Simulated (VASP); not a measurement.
# How long does r²SCAN take for Li2Pt?

The system is a crystal of composition Li2Pt. A relaxation of cell and atoms at the r²SCAN level (3 atoms, 12×12×16 k mesh) finished in 28 min in VASP, with 1 MPI rank on an AMD EPYC (Zen 5).

Starting cell: 3 atoms, space group P6/mmm, edges of 4.186, 4.186 and 2.661 Å, angles of 90°, 90° and 120°, 13.46 Å³ per atom. Relaxations of cell and atoms, run with VASP 6.6.1. Settings: plane waves to 600 eV with PAW (Li_sv, Pt); no spin polarisation.

| Method | k mesh | Relaxed volume (Å³/atom) | Gap (eV) | Wall time | Hardware |
| --- | --- | --- | --- | --- | --- |
| PBE | 12×12×16 | 13.64 | none | 2.7 min | 1 MPI rank, Intel Xeon 6975P-C (Granite Rapids) |
| PBEsol | 18×18×22 | 13.12 | none | 7.7 min | 1 MPI rank, AMD EPYC (Zen 5) |
| r²SCAN | 12×12×16 | 13.32 | none | 28 min | 1 MPI rank, AMD EPYC (Zen 5) |

No ratio to PBE is drawn for r²SCAN, since the runs differ in hardware and settings. The cell relaxes to 13.32 Å³ per atom with r²SCAN, against 13.64 with PBE. The time of r²SCAN includes a first step with PBE, which took 58 s.

Each step of the r²SCAN run was launched with `mpirun -np 1 vasp_std > vasp.out`.

Times are wall-clock times, each measured once on a shared host, where other jobs can slow it. Results belong to these settings; their convergence is not shown here.
